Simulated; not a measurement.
# The cost of calculations on MgSi2H4ClF

MgSi2H4ClF has 9 atoms, and is taken here as neutral and with spin multiplicity 1. A run at the r²SCAN-D4/def2-SVP level (106 basis functions) finished in 1.9 s, on 2 threads of an Intel Xeon at 2.7 GHz. Every run below took under ten seconds.

Neighbour distances include: Si–Cl 2.27 Å, Mg–Cl 2.52 Å, Mg–Si 2.45 to 2.53 Å, Si–F 1.67 Å. Single points, run with an electronic-structure code. Hardware for each run: 2 threads of an Intel Xeon at 2.7 GHz.

| Method | Basis | Energy (hartree) | Wall time | Notes |
| --- | --- | --- | --- | --- |
| r²SCAN-D4 | def2-SVP (106 functions) | −1340.95290 | 1.9 s | no search from other starts |
| HF | STO-3G (45 functions) | −1323.31818 | 0.24 s |  |

No cost ratio is given, since the runs differ in settings.

The r²SCAN-D4/def2-SVP run was launched with `dft run input.yaml --threads 2 --pin off --max-ram 4350MiB --events-out events.jsonl --progress --plain --runs-dir runs`.

Each time is the wall time of a single run on a shared host, where other jobs can slow it. The times of the program are those of a development build of December 2026. Unless noted, its times include a search for a lower state from other starts. Results belong to these settings; their convergence is not shown here.
